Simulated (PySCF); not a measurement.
# C7H3F2N: results and run times by method

C7H3F2N (SMILES N#Cc1cccc(F)c1F) has 13 atoms, and is taken here as neutral and with spin multiplicity 1. An NMR calculation at the PBE0/pcSseg-1 level (185 basis functions) finished in 26 s in PySCF, on 1 thread of an Arm Neoverse V2. Every run below took under a minute.

Neighbour distances: C–F 1.34 Å, C–N 1.14 Å, C–C 1.38 to 1.42 Å, C–H 1.08 Å. NMR calculations with field gradients, run with PySCF 2.14.0 (with in-house routines). Settings: density fitting. Hardware for each run: 1 thread of an Arm Neoverse V2.
- B97-D (6-31G, 96 functions; continuum solvent, dimethylsulfoxide; also a triplet excitation): 10 s; mean C shielding 74.3 ppm, mean H shielding 25.51 ppm, HOMO–LUMO gap 4.20 eV
- PBE (pcSseg-1, 185 functions; also a triplet excitation): 32 s; mean C shielding 49.1 ppm, mean H shielding 24.24 ppm, HOMO–LUMO gap 4.15 eV
- PBE0 (pcSseg-1, 185 functions; also fields on a grid): 26 s; mean C shielding 51.6 ppm, mean H shielding 24.11 ppm, HOMO–LUMO gap 6.09 eV

No ratio to PBE/pcSseg-1 is drawn for PBE0/pcSseg-1, since the runs differ in settings.

Each time is the wall time of a single run on a shared host, where other jobs can slow it. The results hold for the settings shown, and need not be converged.
